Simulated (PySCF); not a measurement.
# C3H7O3: results and run times by method

C3H7O3 (SMILES CCOC([O-])O) has 13 atoms, and is taken here with a charge of −1 and with spin multiplicity 1. An NMR calculation at the PBE0/pcSseg-1 level (137 basis functions) needed 12 s in PySCF, on 1 thread of an Intel Xeon Platinum 8259CL (Cascade Lake).

Neighbour distances: C–O 1.28 to 1.49 Å, C–C 1.52 Å, O–H 0.97 Å, C–H 1.10 to 1.12 Å. NMR calculation, computed with PySCF 2.14.0 (with in-house routines). Settings: pcSseg-1 (137 functions); density fitting. PBE0 took 12 s on 1 thread of an Intel Xeon Platinum 8259CL (Cascade Lake). Result: mean C shielding 121.6 ppm, mean H shielding 28.95 ppm, HOMO–LUMO gap 6.42 eV.

The geometry is the same as above. Single point, computed with PySCF 2.14.0 (with in-house routines). Settings: ma-def2-TZVP (252 functions); density fitting. ωB97X-D3(BJ) took 17 s on 1 thread of an Intel Xeon Platinum 8259CL (Cascade Lake). Result: energy −344.47067 hartree, HOMO–LUMO gap 7.88 eV.

Times are wall-clock times, each measured once on a shared host, where other jobs can slow it. Results belong to these settings; their convergence is not shown here.
